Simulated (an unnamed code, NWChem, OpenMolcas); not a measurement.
# The cost of calculations on CF2InN

CF2InN has 5 atoms, and is taken here with a charge of −1 and with spin multiplicity 2. A run at the CCSD(T)/def2-SVP level (82 basis functions) needed 16 s in the unnamed code, on 1 thread of an Arm Neoverse V2.

Neighbour distances: In–F 2.01 Å, In–C 2.25 Å, C–N 1.17 Å. Single points, computed with the unnamed code. Settings: def2-SVP (82 functions); unrestricted; core potential. Each one ran with 1 thread of an Arm Neoverse V2.

| Method | Energy (hartree) | Correlation energy (hartree) | Wall time | Notes |
| --- | --- | --- | --- | --- |
| PBE | −482.25097 | – | 2.5 s |  |
| SVWN5 | −480.18033 | – | 1.3 s |  |
| r²SCAN | −482.48389 | – | 6.6 s |  |
| HF | −480.27548 | – | 4.2 s |  |
| B3LYP | −482.61129 | – | 3.9 s |  |
| PBE0-D4 | −482.24914 | – | 4.2 s |  |
| ωB97M-V | −482.42212 | – | 18 s |  |
| B2PLYP | −482.04355 | – | 5.4 s | 8 frozen orbitals |
| MP2 | −481.00118 | −0.72570 | 2.5 s | 8 frozen orbitals |
| RPA@PBE | −481.29401 | −1.09000 | 4.5 s | 8 frozen orbitals |
| CCSD(T) | −481.03132 | −0.75584 | 16 s | 8 frozen orbitals |

No ratio to PBE is drawn for the higher levels, because of different settings or searches for a lower state. MP2 gives 96 % of the correlation energy of CCSD(T).

Another geometry was used too. Neighbour distances: In–F 1.92 Å, In–C 2.07 Å, C–N 1.15 Å. Single points, computed with OpenMolcas 26.06. Settings: def2-SVPD (118 functions); unrestricted; core potential. Each run used 1 thread of an Arm Neoverse V1.

| Method | Energy (hartree) |
| --- | --- |
| PBE | −482.24514 |
| r²SCAN | −482.46409 |
| HF | −480.23807 |
| PBE0 | −482.23035 |

The highest filled level lies above zero in at least one run, where the extra charge is then held only by the finite basis.

The geometry is the same as just above. Single points, run with NWChem 7.3.0. Settings: def2-SVPD (118 functions); unrestricted; core potential. Each one ran with 1 thread of an Intel Xeon at 2.3 GHz.

| Method | Energy (hartree) | Correlation energy (hartree) | Notes |
| --- | --- | --- | --- |
| PBE | −482.24514 | – |  |
| B3LYP | −482.60211 | – |  |
| MP2 | −481.01787 | −0.77866 | 8 frozen orbitals |

The highest filled level lies above zero in at least one run, where the extra charge is then held only by the finite basis.

The CCSD(T)/def2-SVP run was launched with `dft run input.yaml --threads 1 --pin off --max-ram 3480MiB --events-out events.jsonl --progress --plain --runs-dir runs`.

Each time is the wall time of a single run on a host shared with other jobs, which makes it rough. The unnamed code was a development build of December 2026, and later builds may differ in speed. Unless noted, its times include a search for a lower state from other starts. Results belong to these settings; their convergence is not shown here.
